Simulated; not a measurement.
What PBE and CCSD(T) cost for C4Na

C4Na has 5 atoms, and is taken here with a charge of +1 and with spin multiplicity 1. A run at the CCSD(T)/def2-TZVPP level (156 basis functions) needed 4.6 s, on 4 threads of an AMD EPYC 9R45 (Zen 5), building on an earlier run.

Neighbour distances: Na–C 2.51 Å, C–C 1.42 to 1.50 Å. Single points, run with an electronic-structure code. Settings: no search from other starts. Each run used 4 threads of an AMD EPYC 9R45 (Zen 5).

Method        Basis                       Energy (hartree)  Correlation energy (hartree)  HOMO–LUMO gap (eV)  Wall time  Notes
LDA           def2-TZVP (156 functions)   −311.97221        –                             0.74                0.30 s     started from an earlier run
PBE-D4        def2-TZVP (156 functions)   −313.93225        –                             0.99                0.40 s     started from an earlier run
r²SCAN-D4     def2-TZVP (156 functions)   −314.11873        –                             1.53                0.70 s     started from an earlier run
HF            def2-TZVP (156 functions)   −312.89402        –                             10.78               0.40 s     started from an earlier run
B3LYP-D4      6-31G (49 functions)        −314.09791        –                             2.80                0.25 s
CAM-B3LYP-D4  def2-TZVP (156 functions)   −314.13498        –                             6.15                0.70 s     started from an earlier run
PBE0-D4       def2-TZVP (156 functions)   −313.94932        –                             3.51                0.60 s     started from an earlier run; also forces
B2PLYP        def2-TZVP (156 functions)   −314.04335        –                             –                   0.85 s     5 frozen orbitals; started from an earlier run
MP2           def2-TZVP (156 functions)   −313.60441        −0.71037                      –                   0.50 s     5 frozen orbitals; started from an earlier run
RPA@PBE       def2-TZVP (156 functions)   −313.97087        −1.11388                      –                   1.4 s      5 frozen orbitals; started from an earlier run
CCSD(T)       def2-TZVPP (156 functions)  −313.65858        −0.76454                      –                   4.6 s      5 frozen orbitals; started from an earlier run

No ratio to PBE-D4/def2-TZVP is drawn for the higher levels, because of different settings or a start from an earlier run.

The CCSD(T)/def2-TZVPP run was launched with:
    dft run in.yaml --threads 4 --pin off --events-out ev --progress --plain --max-ram 3916MiB

Times are wall-clock times, each measured once on a shared host, where other jobs can slow it. The program was a development build of December 2026, and later builds may differ in speed. Results belong to these settings; their convergence is not shown here.
